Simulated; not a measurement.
# Ti3B3: results and run times by method

Ti3B3 has 6 atoms, and is taken here as neutral and with spin multiplicity 2. A run at the RPA@PBE/def2-TZVP level (228 basis functions) needed 16 s, on 4 threads of an Arm Neoverse V2, building on an earlier run.

Neighbour distances: Ti–Ti 2.51 to 2.69 Å, Ti–B 2.05 to 2.25 Å, B–B 1.59 Å. Single points, computed with an electronic-structure code. Settings: unrestricted; no search from other starts. Each one ran with 4 threads of an Arm Neoverse V2.

| Method | Basis | Energy (hartree) | Correlation energy (hartree) | Dipole (D) | Wall time | Notes |
| --- | --- | --- | --- | --- | --- | --- |
| PBE-D4 | def2-TZVP (228 functions) | −2622.03154 | – | – | 12 s | started from an earlier run |
| revPBE-D4 | def2-TZVP (228 functions) | −2622.50488 | – | – | 11 s | started from an earlier run |
| r²SCAN-D4 | def2-TZVP (228 functions) | −2622.62677 | – | 3.24 | 66 s | started from an earlier run; also forces |
| HF | def2-TZVPD (255 functions) | −2618.96490 | – | 5.34 | 1.8 min | also forces |
| B3LYP-D4 | 6-31G (108 functions) | −2622.52225 | – | – | 14 s |  |
| PBE0-D4 | def2-TZVP (228 functions) | −2622.01616 | – | – | 41 s | started from an earlier run |
| MP2 | def2-TZVP (228 functions) | −2620.18932 | −1.21497 | – | 37 s | 18 frozen orbitals; started from an earlier run |
| RPA@PBE | def2-TZVP (228 functions) | −2621.00994 | −2.36050 | – | 16 s | 18 frozen orbitals; started from an earlier run |

No ratio to PBE-D4/def2-TZVP is drawn for the higher levels, because of different settings or a start from an earlier run. ⟨S²⟩ of the unrestricted determinant reaches 4.85, against 0.75 for a pure spin state.

The RPA@PBE/def2-TZVP run was launched with `dft run in.yaml --threads 4 --pin off --events-out ev --progress --plain --max-ram 4787MiB`.

Times are wall-clock times, each measured once on a host shared with other jobs, which makes it rough. The times of the program are those of a development build of December 2026. The results hold for the settings shown, and need not be converged.
